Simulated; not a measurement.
# How long does r²SCAN take for BSiNH3BrCl?

BSiNH3BrCl (SMILES B[NH+]=[Si](Cl)Br) has 8 atoms, and is taken here with a charge of +1 and with spin multiplicity 1. A run at the r²SCAN-D4/def2-SVP level (111 basis functions) needed 1.1 s, on 2 threads of an Intel Xeon 6975P-C (Granite Rapids).

Neighbour distances include: Si–Br 2.14 Å, Si–Cl 1.94 Å, Si–N 1.69 Å, B–N 1.45 Å. Single points, computed with an electronic-structure code. Each run used 2 threads of an Intel Xeon 6975P-C (Granite Rapids).

| Method | Basis | Energy (hartree) | HOMO–LUMO gap (eV) | Wall time | Notes |
| --- | --- | --- | --- | --- | --- |
| r²SCAN-D4 | def2-SVP (111 functions) | −3404.37155 | 4.65 | 1.1 s | no search from other starts |
| HF | STO-3G (49 functions) | −3364.63816 | – | 0.18 s |  |

No ratio is drawn from the two times, since the runs differ in settings.

The r²SCAN-D4/def2-SVP run was launched with `dft run input.yaml --threads 2 --pin off --max-ram 4350MiB --events-out events.jsonl --progress --plain --runs-dir runs`.

Times are wall-clock times, each measured once on a host shared with other jobs, which makes it rough. The times of the program are those of a development build of December 2026. Unless noted, its times include a search for a lower state from other starts. The results hold for the settings shown, and need not be converged.
